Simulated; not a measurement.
# Timings for SiAsH5: PBE, CCSDT(Q) and more

SiAsH5 has 7 atoms, and is taken here with a charge of +1 and with spin multiplicity 2. A run at the CCSDT(Q)/cc-pVDZ level (70 basis functions) took 2.3 min, on 1 thread of an Arm Neoverse V1. Every run below took under five minutes.

Neighbour distances: Si–As 2.37 Å, As–H 1.52 Å, Si–H 1.49 Å. Single points, computed with an electronic-structure code. Hardware for each run: 1 thread of an Arm Neoverse V1.

| Method | Basis | Energy (hartree) | Correlation energy (hartree) | Wall time | Notes |
| --- | --- | --- | --- | --- | --- |
| PBE | cc-pVDZ (70 functions) | −2527.47689 | – | 9.5 s | unrestricted |
| r²SCAN | cc-pVDZ (70 functions) | −2527.93345 | – | 27 s | unrestricted; also forces |
| HF | cc-pVDZ (70 functions) | −2525.68062 | – | 2.2 s | unrestricted |
| B3LYP | cc-pVDZ (70 functions) | −2528.04093 | – | 6.0 s | unrestricted |
| CAM-B3LYP | cc-pVDZ (70 functions) | −2528.09209 | – | 6.0 s | unrestricted |
| r²SCANh | cc-pVDZ (70 functions) | −2527.92698 | – | 11 s | unrestricted |
| B2PLYP | cc-pVDZ (70 functions) | −2527.41551 | – | 7.0 s | 19 frozen orbitals; unrestricted |
| MP2 | 6-31G (52 functions) | −2525.58850 | −0.31227 | 1.2 s | no frozen orbitals; restricted open-shell |
| RPA@PBE | cc-pVDZ (70 functions) | −2526.06565 | −0.42079 | 13 s | 19 frozen orbitals; unrestricted |
| MRCISD+Q(9,9) | cc-pVDZ (70 functions) | −2525.92991 | – | 22 s | frozen core; restricted open-shell |
| CCSD(T) | cc-pVDZ (70 functions) | −2525.93035 | −0.24974 | 22 s | 19 frozen orbitals; unrestricted; also forces |
| CCSDT(Q) | cc-pVDZ (70 functions) | −2525.93188 | −0.25126 | 2.3 min | 19 frozen orbitals; unrestricted |

No ratio to PBE/cc-pVDZ is drawn for the higher levels, because of different settings or searches for a lower state. CCSDT(Q)/cc-pVDZ lies 1.53 millihartree below CCSD(T)/cc-pVDZ.

The CCSDT(Q)/cc-pVDZ run was launched with `dft run in.yaml --threads 1 --pin off --events-out ev --progress --plain --max-ram 2393MiB`.

Times are wall-clock times, each measured once on a host shared with other jobs, which makes it rough. The times of the program are those of a development build of December 2026. Unless noted, its times include a search for a lower state from other starts. Results belong to these settings; their convergence is not shown here.
